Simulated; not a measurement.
# What BLYP and CCSD(T) cost for C2H10Si2

C2H10Si2 (SMILES [SiH3]CC[SiH3]) has 14 atoms, and is taken here as neutral and with spin multiplicity 1. A run at the CCSD(T)/def2-TZVPP level (286 basis functions) took 5.5 s, on one NVIDIA H100 GPU and 2 threads of an AMD EPYC 7R13 (Zen 3). Every run below took under a minute.

Neighbour distances: Si–C 1.88 Å, C–C 1.53 Å, Si–H 1.49 Å, C–H 1.10 Å. Single points, computed with an electronic-structure code.

| Method | Basis | Energy (hartree) | Correlation energy (hartree) | HOMO–LUMO gap (eV) | Dipole (D) | Wall time | Hardware | Notes |
| --- | --- | --- | --- | --- | --- | --- | --- | --- |
| BLYP-D4 | def2-TZVPP (286 functions) | −661.20209 | – | 6.68 | – | 5.5 s | 1 × NVIDIA H100 + 2 threads, AMD EPYC 7R13 (Zen 3) |  |
| revPBE-D4 | def2-TZVPP (286 functions) | −661.13150 | – | 6.75 | – | 4.7 s | 1 × NVIDIA H100 + 2 threads, AMD EPYC 7R13 (Zen 3) |  |
| B97M-V | def2-TZVPP (286 functions) | −661.10492 | – | 7.17 | – | 3.7 s | 1 × NVIDIA H100 + 2 threads, AMD EPYC 7R13 (Zen 3) |  |
| r²SCAN-D4 | def2-TZVPP (286 functions) | −661.14365 | – | 7.37 | 1.21 | 3.4 s | 1 × NVIDIA H100 + 2 threads, AMD EPYC 7R13 (Zen 3) | also forces |
| HSE06-D4 | def2-TZVPP (286 functions) | −660.88838 | – | 7.96 | – | 2.4 s | 1 × NVIDIA H100 + 2 threads, AMD EPYC 7R13 (Zen 3) |  |
| PBE0-D4 | def2-TZVPP (286 functions) | −660.90834 | – | 8.73 | – | 6.0 s | 1 × NVIDIA H100 + 2 threads, AMD EPYC 7R13 (Zen 3) |  |
| r²SCANh-D4 | def2-TZVPP (286 functions) | −661.13927 | – | 8.10 | – | 7.0 s | 1 × NVIDIA H100 + 2 threads, AMD EPYC 7R13 (Zen 3) |  |
| B2PLYP | def2-TZVPP (286 functions) | −660.92226 | – | – | – | 6.5 s | 1 × NVIDIA H100 + 2 threads, AMD EPYC 7R13 (Zen 3) | 12 frozen orbitals |
| MP2 | cc-pV(Q+d)Z (538 functions) | −660.14424 | −0.65685 | – | – | 11 s | 1 × NVIDIA H100 + 2 threads, AMD EPYC 7R13 (Zen 3) | 12 frozen orbitals |
| RPA@PBE | def2-TZVPP (286 functions) | −660.55520 | −1.14206 | – | – | 7.0 s | 1 × NVIDIA H100 + 2 threads, AMD EPYC 7R13 (Zen 3) | 12 frozen orbitals |
| CCSD(T) | cc-pV(D+d)Z (124 functions) | −660.02030 | −0.59367 | – | – | 9.0 s | 2 threads, AMD EPYC 7R13 (Zen 3) | 12 frozen orbitals |
| CCSD(T) | def2-TZVPP (286 functions) | −660.17541 | −0.70868 | – | – | 5.5 s | 1 × NVIDIA H100 + 2 threads, AMD EPYC 7R13 (Zen 3) | 12 frozen orbitals |

No ratio to BLYP-D4/def2-TZVPP is drawn for the higher levels, because of different hardware or settings or a GPU on a shared host.

The CCSD(T)/def2-TZVPP run was launched with `dft run in.yaml --threads 2 --pin off --events-out ev --progress --plain --max-ram 32768MiB --backend cuda --devices 0, --max-vram 18GiB`.

Times are wall-clock times, each measured once on a host shared with other jobs, which makes it rough. Other jobs may have used the GPU too. The times of the program are those of a development build of December 2026. Unless noted, its times include a search for a lower state from other starts. The results hold for the settings shown, and need not be converged.
